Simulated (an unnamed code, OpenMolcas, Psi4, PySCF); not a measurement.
# Timings for C2H6O: PBE, CCSD(T) and more

C2H6O (SMILES COC) has 9 atoms, and is taken here as neutral and with spin multiplicity 3, which need not be its ground state. A run at the CCSD(T)/cc-pVDZ level (72 basis functions) needed 33 s in the unnamed code, on 1 thread of an Arm Neoverse V1.

Neighbour distances: C–O 1.40 Å, C–H 1.09 to 1.10 Å. Single points, computed with the unnamed code. Settings: cc-pVDZ (72 functions); unrestricted. Hardware for each run: 1 thread of an Arm Neoverse V1.

| Method | Energy (hartree) | Correlation energy (hartree) | Wall time | Notes |
| --- | --- | --- | --- | --- |
| PBE | −154.56474 | – | 9.6 s |  |
| SVWN5 | −153.45373 | – | 4.2 s |  |
| r²SCAN | −154.66296 | – | 15 s |  |
| HF | −153.78574 | – | 4.2 s |  |
| B3LYP | −154.75420 | – | 13 s |  |
| HSE06 | −154.56132 | – | 14 s |  |
| ωB97M-V | −154.65300 | – | 2.0 min |  |
| B2PLYP | −154.57458 | – | 15 s | 3 frozen orbitals |
| MP2 | −154.24514 | −0.45940 | 2.6 s | 3 frozen orbitals |
| RPA@PBE | −154.54550 | −0.80981 | 17 s | 3 frozen orbitals |
| CCSD(T) | −154.31269 | −0.52695 | 33 s | 3 frozen orbitals |

No ratio to PBE is drawn for the higher levels, because of different settings or searches for a lower state. MP2 gives 87 % of the correlation energy of CCSD(T).

The geometry is the same as above. Single points, computed with Psi4 1.11. Settings: cc-pVDZ (72 functions); unrestricted.

| Method | Energy (hartree) | Correlation energy (hartree) | Dipole (D) | Hardware | Notes |
| --- | --- | --- | --- | --- | --- |
| PBE | −154.56474 | – | 0.23 | 1 thread, Intel Xeon 6975P-C (Granite Rapids) |  |
| r²SCAN | −154.66297 | – | 0.52 | 1 thread, Intel Xeon at 2.7 GHz | also forces |
| HF | −153.78574 | – | 1.21 | 1 thread, Intel Xeon at 2.5 GHz (Skylake/Cascade Lake) |  |
| HSE06 | −154.58285 | – | 0.33 | 1 thread, Intel Xeon Platinum 8259CL (Cascade Lake) | also forces |
| DSD-PBEP86 | −154.40942 | – | – | 1 thread, Intel Xeon Platinum 8259CL (Cascade Lake) | 3 frozen orbitals; density fitting for correlation |
| MP2 | −154.24514 | −0.45940 | – | 1 thread, Intel Xeon at 2.5 GHz (Skylake/Cascade Lake) | 3 frozen orbitals |
| MP3 | −154.28202 | −0.49629 | – | 1 thread, Intel Xeon at 2.5 GHz (Skylake/Cascade Lake) | 3 frozen orbitals |
| CCSD(T) | −154.31269 | −0.52695 | – | 1 thread, Intel Xeon at 2.5 GHz (Skylake/Cascade Lake) | 3 frozen orbitals |

MP2 gives 87 % of the correlation energy of CCSD(T). The T1 diagnostic reaches 0.058, so coupled cluster is less dependable here than usual.

The geometry is the same as above. Single points, run with PySCF 2.14.0. Settings: cc-pVDZ (72 functions); unrestricted. Hardware for each run: 1 thread of an Arm Neoverse V2.

| Method | Energy (hartree) | Correlation energy (hartree) | Dipole (D) | Notes |
| --- | --- | --- | --- | --- |
| PBE | −154.56474 | – | 0.23 |  |
| r²SCAN | −154.66296 | – | 0.52 |  |
| PBE0 | −154.56910 | – | 0.30 |  |
| B2PLYP | −154.57458 | – | – | 3 frozen orbitals |
| CCSD(T) | −154.31269 | −0.52695 | – | 3 frozen orbitals |

The geometry is the same as above. Single points, run with OpenMolcas 26.06. Settings: cc-pVDZ (72 functions). Each run used 1 thread of an Arm Neoverse V2.

| Method | Energy (hartree) | Dipole (D) | Notes |
| --- | --- | --- | --- |
| PBE | −154.56474 | 0.23 | unrestricted |
| r²SCAN | −154.66296 | 0.52 | unrestricted |
| HF | −153.78574 | 1.21 | unrestricted |
| B3LYP | −154.75420 | 0.36 | unrestricted |
| CCSD(T) | −154.31280 | – | 3 frozen orbitals; restricted open-shell |

The CCSD(T) (unnamed code) run was launched with `dft run job.yaml --threads 1 --pin off --max-ram 3480MiB --events-out events.jsonl --progress --plain --runs-dir runs`.

Times are wall-clock times, each measured once on a shared host, where other jobs can slow it. The unnamed code was a development build of December 2026, and later builds may differ in speed. Unless noted, its times include a search for a lower state from other starts. The results hold for the settings shown, and need not be converged.
